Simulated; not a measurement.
# CH3AlBrGa at 2 levels of theory: results, times and hardware

CH3AlBrGa has 7 atoms, and is taken here as neutral and with spin multiplicity 3, which need not be its ground state. A run at the r²SCAN-D4/def2-SVP level (111 basis functions) took 3.6 s, on 2 threads of an Intel Xeon at 2.7 GHz. Every run below took under a minute.

Neighbour distances include: Ga–Br 2.69 Å, Al–Br 2.42 Å, Ga–C 2.19 Å, Al–C 2.02 Å. Single points, computed with an electronic-structure code. Settings: unrestricted. Hardware for each run: 2 threads of an Intel Xeon at 2.7 GHz.

| Method | Basis | Energy (hartree) | Wall time | Notes |
| --- | --- | --- | --- | --- |
| r²SCAN-D4 | def2-SVP (111 functions) | −4780.58688 | 3.6 s | no search from other starts |
| HF | STO-3G (53 functions) | −4723.81283 | 21 s |  |

No ratio is drawn from the two times, since the runs differ in settings.

The r²SCAN-D4/def2-SVP run was launched with `dft run input.yaml --threads 2 --pin off --max-ram 4350MiB --events-out events.jsonl --progress --plain --runs-dir runs`.

Each time is the wall time of a single run on a shared host, where other jobs can slow it. The times of the program are those of a development build of December 2026. Unless noted, its times include a search for a lower state from other starts. Results belong to these settings; their convergence is not shown here.
